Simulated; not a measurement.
# GaAlGeH5F: results and run times by method

GaAlGeH5F has 9 atoms, and is taken here as neutral and with spin multiplicity 1. A run at the CCSD(T)/def2-SVP level (121 basis functions) needed 15 s, on 2 threads of an Intel Xeon 6975P-C (Granite Rapids).

Neighbour distances include: Al–Ge 2.65 Å, Ga–Al 2.79 Å, Ga–F 2.15 Å, Al–F 1.78 Å. Single points, run with an electronic-structure code. Each run used 2 threads of an Intel Xeon 6975P-C (Granite Rapids).

| Method | Basis | Energy (hartree) | Correlation energy (hartree) | Wall time | Notes |
| --- | --- | --- | --- | --- | --- |
| MP2 | def2-TZVPP (239 functions) | −4343.80829 | −0.83152 | 6.0 s | 24 frozen orbitals |
| CCSD(T) | def2-SVP (121 functions) | −4343.00539 | −0.75592 | 15 s | 24 frozen orbitals |

No ratio is drawn from the two times, since the runs differ in settings.

The CCSD(T)/def2-SVP run was launched with `dft run input.yaml --threads 2 --pin off --max-ram 4350MiB --events-out events.jsonl --progress --plain --runs-dir runs`.

Each time is the wall time of a single run on a host shared with other jobs, which makes it rough. The times of the program are those of a development build of December 2026. Unless noted, its times include a search for a lower state from other starts. Results belong to these settings; their convergence is not shown here.
